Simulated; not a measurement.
# Au2O at 7 levels of theory: results, times and hardware

Au2O has 3 atoms, and is taken here as neutral and with spin multiplicity 3, which need not be its ground state. A run at the RPA@PBE/def2-TZVP level (111 basis functions) took 6.0 s, on 2 threads of an Arm Neoverse V1, building on an earlier run. Every run below took under a minute.

Neighbour distances: Au–O 1.96 Å. Single points, run with an electronic-structure code. Settings: def2-TZVP (111 functions); unrestricted; no search from other starts; core potential; started from an earlier run. Each run used 2 threads of an Arm Neoverse V1.

| Method | Energy (hartree) | Correlation energy (hartree) | Wall time | Notes |
| --- | --- | --- | --- | --- |
| PBE-D4 | −346.64937 | – | 3.0 s |  |
| r²SCAN-D4 | −346.71107 | – | 7.5 s |  |
| BHLYP-D4 | −346.29534 | – | 11 s |  |
| r²SCAN0-D4 | −346.55606 | – | 18 s |  |
| ωB97M-V | −346.39886 | – | 56 s |  |
| B2PLYP | −346.17075 | – | 8.5 s | 1 frozen orbital |
| RPA@PBE | −345.73487 | −1.48885 | 6.0 s | 1 frozen orbital |

No ratio to PBE-D4 is drawn for the higher levels, because of a start from an earlier run.

The RPA@PBE run was launched with `dft run in.yaml --threads 2 --pin off --events-out ev --progress --plain --max-ram 4352MiB`.

Times are wall-clock times, each measured once on a host shared with other jobs, which makes it rough. The times of the program are those of a development build of December 2026. The results hold for the settings shown, and need not be converged.
